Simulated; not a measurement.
# CaTcO3: results and run times by method

The system is a periodic cell of composition CaTcO3. A run at the r²SCAN level (5 atoms, 6×6×6 k mesh) finished in 97 s, on 2 threads of an Arm Neoverse N1. Every run below took under five minutes.

Cell: 5 atoms, edges of 3.927, 3.939 and 3.949 Å, angles of 89.8°, 89.9° and 90°, 12.22 Å³ per atom. Single points with forces and stress, computed with an electronic-structure code. Settings: no spin polarisation.
- PBE (plane waves to 500 eV with PAW; 7×7×7 mesh): 26 s on 2 threads of an Arm Neoverse V1; no gap, pressure −2.9 GPa, largest force 0.032 eV/Å
- r²SCAN (plane waves to 600 eV with PAW; 6×6×6 mesh; also Bader charges and fields on a grid): 97 s on 2 threads of an Arm Neoverse N1; no gap, pressure −6.7 GPa, largest force 0.035 eV/Å

No cost ratio is given, since the runs differ in hardware and settings.

The r²SCAN run was launched with `dft run input.yaml --threads 2 --pin off --max-ram 4096MiB --backend cpu --events-out ev --progress --plain --runs-dir out`.

Times are wall-clock times, each measured once on a shared host, where other jobs can slow it. The times of the program are those of a development build of December 2026. The results hold for the settings shown, and need not be converged.
